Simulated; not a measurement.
How long does RPA@PBE take for Mo3Si?

Mo3Si has 4 atoms, and is taken here as neutral and with spin multiplicity 1. A run at the RPA@PBE/def2-TZVP level (157 basis functions) needed 2.5 s, on 4 threads of an Intel Xeon 6975P-C (Granite Rapids), building on an earlier run. Every run below took under ten seconds.

Neighbour distances: Mo–Mo 2.23 Å, Mo–Si 2.50 Å. Single points, computed with an electronic-structure code. Settings: def2-TZVP (157 functions); no search from other starts; core potential; started from an earlier run. Hardware for each run: 4 threads of an Intel Xeon 6975P-C (Granite Rapids).

Method     Energy (hartree)  Correlation energy (hartree)  HOMO–LUMO gap (eV)  Dipole (D)  Wall time  Notes
LDA        −492.61648        –                             1.07                –           0.70 s
PBE-D4     −494.04597        –                             1.11                –           1.1 s
B97M-V     −493.96671        –                             1.34                –           3.7 s
r²SCAN-D4  −494.13083        –                             1.38                –           2.2 s
HF         −491.18287        –                             6.60                –           2.8 s
BHLYP-D4   −493.59391        –                             4.10                –           2.8 s
LC-ωPBE    −493.81558        –                             6.53                –           3.5 s
PBE0-D4    −493.87428        –                             2.70                2.91        2.0 s      also forces
RPA@PBE    −493.24311        −2.13223                      –                   –           2.5 s      5 frozen orbitals

No ratio to PBE-D4 is drawn for the higher levels, because of different settings or a start from an earlier run.

The RPA@PBE run was launched with:
    dft run in.yaml --threads 4 --pin off --events-out ev --progress --plain --max-ram 3916MiB

Each time is the wall time of a single run on a host shared with other jobs, which makes it rough. The times of the program are those of a development build of December 2026. The results hold for the settings shown, and need not be converged.
